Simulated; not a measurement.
Timings for B3SiH7S: HF and r²SCAN

B3SiH7S (SMILES BSBB[SiH3]) has 12 atoms, and is taken here as neutral and with spin multiplicity 1. A run at the r²SCAN-D4/def2-SVP level (113 basis functions) finished in 0.74 s, on 2 threads of an AMD EPYC 9R45 (Zen 5). Every run below took under ten seconds.

Neighbour distances include: B–S 1.76 to 1.83 Å, B–Si 1.97 Å, B–B 1.61 Å, Si–H 1.47 Å. Single points, run with an electronic-structure code. Each run used 2 threads of an AMD EPYC 9R45 (Zen 5).

Method     Basis                     Energy (hartree)  Wall time  Notes
r²SCAN-D4  def2-SVP (113 functions)  −766.02503        0.74 s     no search from other starts
HF         STO-3G (40 functions)     −755.99018        0.10 s

No cost ratio is given, since the runs differ in settings.

The r²SCAN-D4/def2-SVP run was launched with:
    dft run input.yaml --threads 2 --pin off --max-ram 4350MiB --events-out events.jsonl --progress --plain --runs-dir runs

Times are wall-clock times, each measured once on a host shared with other jobs, which makes it rough. The program was a development build of December 2026, and later builds may differ in speed. Unless noted, its times include a search for a lower state from other starts. Results belong to these settings; their convergence is not shown here.
